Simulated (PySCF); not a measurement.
# What BLYP and PBE0 cost for C4H6O

C4H6O (SMILES COC1C=C1) has 11 atoms, and is taken here as neutral and with spin multiplicity 1. An NMR calculation at the PBE0/pcSseg-1 level (115 basis functions) finished in 6.5 s in PySCF, on 1 thread of an Arm Neoverse V2. Every run below took under a minute.

Neighbour distances: C–O 1.40 to 1.41 Å, C–C 1.30 to 1.50 Å, C–H 1.06 to 1.10 Å. NMR calculations, computed with PySCF 2.14.0 (with in-house routines). Settings: density fitting. Each run used 1 thread of an Arm Neoverse V2.

| Method | Basis | Mean C shielding (ppm) | Mean H shielding (ppm) | HOMO–LUMO gap (eV) | Wall time | Notes |
| --- | --- | --- | --- | --- | --- | --- |
| BLYP | cc-pVTZ (234 functions) | 89.3 | 26.83 | 4.58 | 24 s |  |
| CAM-B3LYP | pcSseg-1 (115 functions) | 90.6 | 26.61 | 9.99 | 7.4 s | continuum solvent, acetonitrile |
| PBE0 | pcSseg-1 (115 functions) | 93.7 | 26.76 | 7.21 | 6.5 s | also field gradients |

No ratio to BLYP/cc-pVTZ is drawn for CAM-B3LYP/pcSseg-1 or PBE0/pcSseg-1, since the runs differ in settings.

Each time is the wall time of a single run on a host shared with other jobs, which makes it rough. Results belong to these settings; their convergence is not shown here.
